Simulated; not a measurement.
# What PBE and CCSD(T) cost for C2H3BF

C2H3BF (SMILES CB=[C+]F) has 7 atoms, and is taken here with a charge of +1 and with spin multiplicity 1. A run at the CCSD(T)/def2-TZVPP level (166 basis functions) took 28 s, on 2 threads of an Arm Neoverse V2.

Neighbour distances: C–F 1.23 Å, B–C 1.47 to 1.49 Å, C–H 1.09 to 1.11 Å. Single points, run with an electronic-structure code. Settings: def2-TZVPP (166 functions). Each run used 2 threads of an Arm Neoverse V2.

| Method | Energy (hartree) | Correlation energy (hartree) | HOMO–LUMO gap (eV) | Wall time | Notes |
| --- | --- | --- | --- | --- | --- |
| PBE-D4 | −202.08091 | – | – | 1.9 s |  |
| r²SCAN-D4 | −202.20745 | – | – | 3.4 s |  |
| B3LYP-D4 | −202.32826 | – | – | 2.1 s |  |
| PBE0-D4 | −202.08610 | – | 2.46 | 2.0 s |  |
| ωB97M-V | −202.24512 | – | – | 15 s |  |
| CCSD(T) | −201.91966 | −0.67784 | – | 28 s | 4 frozen orbitals |

At the same numerical settings on the same kind of machine, r²SCAN-D4 took about 1.8 times as long as PBE-D4, ωB97M-V about 7.8 times and CCSD(T) about 15 times.

The CCSD(T) run was launched with `dft run in.yaml --threads 2 --pin off --events-out ev --progress --plain --max-ram 4352MiB`.

Each time is the wall time of a single run on a host shared with other jobs, which makes it rough. The times of the program are those of a development build of December 2026. Unless noted, its times include a search for a lower state from other starts. The results hold for the settings shown, and need not be converged.
